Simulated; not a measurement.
# The cost of calculations on C3H8SSi2

C3H8SSi2 (SMILES C[SiH2]C#C[SiH2]S) has 14 atoms, and is taken here as neutral and with spin multiplicity 1. A run at the CCSD(T)/def2-SVP level (136 basis functions) finished in 13 s, on 4 threads of an Arm Neoverse V1. Every run below took under a minute.

Neighbour distances include: Si–S 2.15 Å, Si–C 1.83 to 1.87 Å, C–C 1.23 Å, S–H 1.35 Å. Single points, computed with an electronic-structure code. Each run used 4 threads of an Arm Neoverse V1.
- MP2 (def2-TZVPP, 331 functions; 18 frozen orbitals): 7.5 s; energy −1094.64191 hartree, correlation energy −0.89699 hartree
- CCSD(T) (def2-SVP, 136 functions; 18 frozen orbitals): 13 s; energy −1094.08459 hartree, correlation energy −0.81781 hartree

No cost ratio is given, since the runs differ in settings.

Another geometry was used too. Neighbour distances include: Si–S 2.16 Å, Si–C 1.84 to 1.90 Å, C–C 1.21 Å, S–H 1.32 Å. Single point, run with an electronic-structure code. Settings: def2-SVP (136 functions); no search from other starts. r²SCAN-D4 took 1.7 s on 4 threads of an Arm Neoverse V1. Result: energy −1095.74785 hartree.

The CCSD(T)/def2-SVP run was launched with `dft run input.yaml --threads 4 --pin off --max-ram 7830MiB --events-out events.jsonl --progress --plain --runs-dir runs`.

Times are wall-clock times, each measured once on a host shared with other jobs, which makes it rough. The program was a development build of December 2026, and later builds may differ in speed. Unless noted, its times include a search for a lower state from other starts. Results belong to these settings; their convergence is not shown here.
